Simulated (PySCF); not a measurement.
# How long does PBE0 take for C4H4F3NO?

C4H4F3NO (SMILES COC(C#N)C(F)(F)F) has 13 atoms, and is taken here as neutral and with spin multiplicity 1. A TDDFT calculation at the PBE0/def2-SVPD level (224 basis functions) needed 43 s in PySCF, on 1 thread of an Arm Neoverse V2. Every run below took under a minute.

Neighbour distances include: C–F 1.33 to 1.34 Å, C–O 1.40 to 1.41 Å, C–N 1.14 Å, C–C 1.46 to 1.54 Å. TDDFT calculations with polarisability, run with PySCF 2.14.0 (with in-house routines). Settings: density fitting. Hardware for each run: 1 thread of an Arm Neoverse V2.
- PBE0 (def2-SVPD, 224 functions; 6 singlets and 2 triplets): 43 s; lowest singlet excitation 7.02 eV, HOMO–LUMO gap 8.59 eV
- ωB97X (6-31++G**, 186 functions; 6 singlets and 5 triplets): 44 s; lowest singlet excitation 7.56 eV, HOMO–LUMO gap 12.63 eV

No ratio is drawn from the two times, since the runs differ in settings.

Times are wall-clock times, each measured once on a host shared with other jobs, which makes it rough. Results belong to these settings; their convergence is not shown here.
